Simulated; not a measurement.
# The cost of calculations on GaSb2

GaSb2 has 3 atoms, and is taken here with a charge of −1 and with spin multiplicity 5, which need not be its ground state. A run at the RPA@PBE/def2-TZVPD level (166 basis functions) took 4.5 s, on 4 threads of an Intel Xeon at 2.6 GHz, building on an earlier run.

Neighbour distances: Sb–Sb 2.78 Å, Ga–Sb 2.92 Å. Single points, run with an electronic-structure code. Settings: def2-TZVPD (166 functions); unrestricted; no search from other starts; core potential; started from an earlier run. Each run used 4 threads of an Intel Xeon at 2.6 GHz.

| Method | Energy (hartree) | Correlation energy (hartree) | Wall time | Notes |
| --- | --- | --- | --- | --- |
| BLYP-D4 | −2405.38159 | – | 2.8 s |  |
| PBE-D4 | −2405.10936 | – | 2.4 s |  |
| r²SCAN-D4 | −2405.57728 | – | 5.5 s |  |
| HF | −2401.81759 | – | 6.5 s |  |
| BHLYP-D4 | −2405.24453 | – | 5.5 s |  |
| PBE0-D4 | −2405.16463 | – | 4.4 s |  |
| r²SCAN0-D4 | −2405.49192 | – | 6.5 s |  |
| MP2 | −2402.67613 | −0.85850 | 4.2 s | 17 frozen orbitals |
| RPA@PBE | −2402.95714 | −1.19481 | 4.5 s | 17 frozen orbitals |

No ratio to PBE-D4 is drawn for the higher levels, because of a start from an earlier run. The highest filled level lies above zero in at least one run, where the extra charge is then held only by the finite basis.

The RPA@PBE run was launched with `dft run in.yaml --threads 4 --pin off --events-out ev --progress --plain --max-ram 3916MiB`.

Times are wall-clock times, each measured once on a host shared with other jobs, which makes it rough. The program was a development build of December 2026, and later builds may differ in speed. Results belong to these settings; their convergence is not shown here.
